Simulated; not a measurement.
# CH4O2S at 2 levels of theory: results, times and hardware

CH4O2S (SMILES O=[SH]CO) has 8 atoms, and is taken here as neutral and with spin multiplicity 1. A run at the r²SCAN-D4/def2-SVP level (80 basis functions) took 1.1 s, on 2 threads of an Arm Neoverse V1.

Neighbour distances include: S–O 1.46 Å, C–S 1.89 Å, C–O 1.38 Å, S–H 1.41 Å. Single points, run with an electronic-structure code. Each one ran with 2 threads of an Arm Neoverse V1.
- r²SCAN-D4 (def2-SVP, 80 functions; no search from other starts): 1.1 s; energy −588.67011 hartree
- HF (STO-3G, 28 functions): 0.10 s; energy −580.37141 hartree

No cost ratio is given, since the runs differ in settings.

The r²SCAN-D4/def2-SVP run was launched with `dft run input.yaml --threads 2 --pin off --max-ram 4350MiB --events-out events.jsonl --progress --plain --runs-dir runs`.

Times are wall-clock times, each measured once on a host shared with other jobs, which makes it rough. The program was a development build of December 2026, and later builds may differ in speed. Unless noted, its times include a search for a lower state from other starts. The results hold for the settings shown, and need not be converged.
